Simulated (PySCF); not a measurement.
# What OPBE and PBE0 cost for C2H3NS

C2H3NS (SMILES N#CCS) has 7 atoms, and is taken here as neutral and with spin multiplicity 1. An NMR calculation at the PBE0/pcSseg-1 level (90 basis functions) took 3.7 s in PySCF, on 1 thread of an Arm Neoverse V2.

Neighbour distances include: C–S 1.84 Å, C–N 1.14 Å, C–C 1.43 Å, S–H 1.33 Å. NMR calculations, computed with PySCF 2.14.0 (with in-house routines). Settings: density fitting. Each run used 1 thread of an Arm Neoverse V2.

| Method | Basis | Mean C shielding (ppm) | Mean H shielding (ppm) | HOMO–LUMO gap (eV) | Wall time | Notes |
| --- | --- | --- | --- | --- | --- | --- |
| OPBE | MINI (27 functions) | 173.2 | 27.83 | 4.64 | 1.4 s | continuum solvent, methanol; also field gradients and a triplet excitation |
| PBE0 | pcSseg-1 (90 functions) | 119.4 | 28.84 | 7.17 | 3.7 s | also field gradients |
| ωB97X-D | pcSseg-1 (90 functions) | 119.3 | 29.02 | 10.90 | 3.2 s |  |

No ratio to OPBE/MINI is drawn for PBE0/pcSseg-1 or ωB97X-D/pcSseg-1, since the runs differ in settings.

Times are wall-clock times, each measured once on a shared host, where other jobs can slow it. Results belong to these settings; their convergence is not shown here.
